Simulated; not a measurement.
# The cost of calculations on C48H24MoN8O

C48H24MoN8O has 82 atoms, and is taken here with a charge of +1 and with spin multiplicity 2. A run at the PBE0-D4/def2-TZVP level (1951 basis functions) needed 62 s, on one NVIDIA H100 GPU and 11 threads of an AMD EPYC 7R13 (Zen 3). Every run below took under five minutes.

Neighbour distances include: Mo–O 1.67 Å, Mo–N 2.08 to 2.12 Å, C–N 1.32 to 1.39 Å, C–C 1.38 to 1.46 Å. Single points, run with an electronic-structure code. Settings: def2-TZVP (1951 functions); unrestricted; no search from other starts; density fitting; core potential. Each one ran with one NVIDIA H100 GPU and 11 threads of an AMD EPYC 7R13 (Zen 3).
- PBE-D4 (started from an earlier run): 32 s; energy −2423.30556 hartree
- r²SCAN-D4 (started from an earlier run): 41 s; energy −2424.78947 hartree
- PBE0-D4: 62 s; energy −2423.32621 hartree

No ratio to PBE-D4 is drawn for r²SCAN-D4 or PBE0-D4, because of different settings or a start from an earlier run.

The PBE0-D4 run was launched with `dft run in.yaml --threads 11 --pin off --events-out ev --progress --plain --max-ram 174080MiB --backend cuda --devices 0, --max-vram 75GiB`.

Each time is the wall time of a single run on a host shared with other jobs, which makes it rough. The program was a development build of December 2026, and later builds may differ in speed. The results hold for the settings shown, and need not be converged.
